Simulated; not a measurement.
# What PBE and r²SCAN cost for CsNiCl3

The system is a crystal of composition CsNiCl3. A run at the r²SCAN+U level (10 atoms, 5×5×5 k mesh) needed 4.4 s, on 4 threads of an AMD EPYC 9R45 (Zen 5). Every run below took under five minutes.

Cell: 10 atoms, space group P6_3/mmc, edges of 7.119, 7.118 and 5.909 Å, angles of 90°, 90° and 120°, 25.93 Å³ per atom. Single points with forces and stress, computed with an electronic-structure code.

| Method | Basis | k mesh | Gap (eV) | Pressure (GPa) | Largest force (eV/Å) | Net moment (μB) | Wall time | Hardware | Notes |
| --- | --- | --- | --- | --- | --- | --- | --- | --- | --- |
| PBE | PAW, 420 eV | 6×6×4 | 1.16 | 1.4 | 0.062 | 4.00 | 3.1 min | 2 threads, Intel Xeon at 2.5 GHz (Skylake/Cascade Lake) | spin-polarised; also Bader charges, populations and fields on a grid |
| r²SCAN+U | PAW (an earlier set), 500 eV | 5×5×5 | none | −0.8 | 0.194 | – | 4.4 s | 4 threads, AMD EPYC 9R45 (Zen 5) | U = 2.5 eV on Ni; no spin polarisation |

No cost ratio is given, since the runs differ in hardware and settings.

The r²SCAN+U run was launched with `dft run input.yaml --threads 4 --pin off --max-ram 10240MiB --backend cpu --events-out ev --progress --plain --runs-dir out`.

Times are wall-clock times, each measured once on a shared host, where other jobs can slow it. The program was a development build of December 2026, and later builds may differ in speed. With spin, its times can include a search for a lower state. Gaps are read on the k mesh, which can miss the band edges. The results hold for the settings shown, and need not be converged.
